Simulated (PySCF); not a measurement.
# Bi2OF4 at 4 levels of theory: results, times and hardware

Bi2OF4 has 7 atoms, and is taken here as neutral and with spin multiplicity 1. A run at the PBE0 level (122 basis functions) finished in 6.8 s in PySCF, on 2 threads of an Arm Neoverse V2, building on an earlier run. Every run below took under ten seconds.

Neighbour distances: Bi–F 2.04 Å, Bi–O 2.05 Å. Single points with forces, computed with PySCF 2.14.0. Settings: Bi def2-SVP with ECP60, O def2-SVP, F def2-SVP (122 functions); density fitting; started from an earlier run. Each run used 2 threads of an Arm Neoverse V2.

| Method | Energy (hartree) | HOMO–LUMO gap (eV) | Wall time |
| --- | --- | --- | --- |
| PBE | −903.21641 | 4.64 | 6.6 s |
| r²SCAN | −903.59947 | 5.19 | 8.8 s |
| HF | −899.41166 | 13.05 | 4.0 s |
| PBE0 | −903.13209 | 6.79 | 6.8 s |

No ratio to PBE is drawn for r²SCAN or PBE0, because of a start from an earlier run.

The PBE0 run was launched with `OMP_NUM_THREADS=2 python run.py`.

Times are wall-clock times, each measured once on a shared host, where other jobs can slow it. Results belong to these settings; their convergence is not shown here.
